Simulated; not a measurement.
# How long does CCSD(T) take for CH4OSi2?

CH4OSi2 has 8 atoms, and is taken here as neutral and with spin multiplicity 1. A run at the CCSD(T)/def2-TZVPP level (202 basis functions) took 72 s, on 2 threads of an Arm Neoverse V1.

Neighbour distances include: Si–Si 2.33 Å, Si–O 1.77 to 2.16 Å, C–O 1.30 Å, Si–H 1.49 to 1.53 Å. Single points, computed with an electronic-structure code. Settings: def2-TZVPP (202 functions). Each run used 2 threads of an Arm Neoverse V1.

| Method | Energy (hartree) | Correlation energy (hartree) | HOMO–LUMO gap (eV) | Wall time | Notes |
| --- | --- | --- | --- | --- | --- |
| PBE-D4 | −694.20194 | – | – | 2.6 s |  |
| r²SCAN-D4 | −694.50507 | – | – | 6.0 s |  |
| B3LYP-D4 | −694.68253 | – | – | 3.3 s |  |
| PBE0-D4 | −694.25201 | – | 4.35 | 3.8 s |  |
| ωB97M-V | −694.54550 | – | – | 13 s |  |
| CCSD(T) | −693.51386 | −0.67569 | – | 72 s | 12 frozen orbitals |

With matching settings and hardware, r²SCAN-D4 took about 2.3 times as long as PBE-D4, ωB97M-V about 4.8 times and CCSD(T) about 27 times.

The CCSD(T) run was launched with `dft run in.yaml --threads 2 --pin off --events-out ev --progress --plain --max-ram 4352MiB`.

Each time is the wall time of a single run on a shared host, where other jobs can slow it. The program was a development build of December 2026, and later builds may differ in speed. Unless noted, its times include a search for a lower state from other starts. Results belong to these settings; their convergence is not shown here.
